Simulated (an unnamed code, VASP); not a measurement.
# How long does r²SCAN take for Pt2CdAs2?

The system is a crystal of composition Pt2CdAs2. A relaxation of cell and atoms at the r²SCAN+rVV10 level (10 atoms, 6×6×6 k mesh) finished in 2.0 min in the unnamed code, on 4 threads of an Arm Neoverse V1.

Starting cell: 10 atoms, space group I4_1/amd, edges of 7.660 Å, angles of 140.7°, 140.7° and 56.8°, 17.89 Å³ per atom. Relaxation of cell and atoms, computed with the unnamed code. Settings: plane waves to 500 eV with PAW; a 6×6×6 k mesh; no spin polarisation. r²SCAN+rVV10 took 2.0 min on 4 threads of an Arm Neoverse V1. Result: relaxed volume 18.10 Å³/atom, no gap.

The cell is the same as at the start above. Single point with forces and stress, run with VASP 6.6.1. Settings: plane waves to 500 eV with PAW (As, Cd, Pt); a 6×6×6 k mesh; no spin polarisation; PBEsol. Result: no gap, pressure 0.6 GPa, largest force 0.021 eV/Å.

The r²SCAN+rVV10 run was launched with `dft run input.yaml --threads 4 --pin off --max-ram 4608MiB --backend cpu --events-out ev --progress --plain --runs-dir out`.

Each time is the wall time of a single run on a shared host, where other jobs can slow it. The unnamed code was a development build of December 2026, and later builds may differ in speed. Results belong to these settings; their convergence is not shown here.
